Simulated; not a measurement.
What PBEsol and HSE06 cost for B2Si16N24

The system is a supercell of composition B2Si16N24 with a charge of −2 per cell. A run at the HSE06 level (42 atoms, 1×1×1 shifted k mesh) finished in 27 s, on one NVIDIA H100 GPU and 2 threads of an AMD EPYC 7R13 (Zen 3). Every run below took under a minute.

Cell: 42 atoms, edges of 7.625, 7.625 and 8.731 Å, angles of 90°, 90° and 120°, 10.47 Å³ per atom. Single point with forces, populations and analysis of states, computed with an electronic-structure code. Settings: plane waves to 420 eV with PAW; a 1×1×1 shifted k mesh; no spin polarisation; symmetry off. HSE06 took 27 s on one NVIDIA H100 GPU and 2 threads of an AMD EPYC 7R13 (Zen 3). Result: gap 6.11 eV, largest force 0.262 eV/Å.

Starting cell: 42 atoms, edges of 7.625, 7.625 and 8.731 Å, angles of 90°, 90° and 120°, 10.47 Å³ per atom. Its atoms' positions may differ from those above. Relaxation of the atoms, run with an electronic-structure code. Further output: populations and fields on a grid. Settings: plane waves to 420 eV with PAW; a 1×1×1 shifted k mesh; no spin polarisation; symmetry off. PBEsol took 21 s on one NVIDIA H100 GPU and 2 threads of an AMD EPYC 7R13 (Zen 3). Result: gap 4.55 eV.

The HSE06 run was launched with:
    dft run in.yaml --threads 2 --pin off --max-ram 30400MiB --runs-dir r --events-out ev --progress --plain --backend cuda --devices 0, --max-vram 18GiB

Times are wall-clock times, each measured once on a host shared with other jobs, which makes it rough. Other jobs may have used the GPU too. The program was a development build of December 2026, and later builds may differ in speed. Gaps lie between the cell's highest filled and lowest empty level on the k mesh. The 1×1×1 mesh is coarse, and a denser one would cost more. The results hold for the settings shown, and need not be converged.
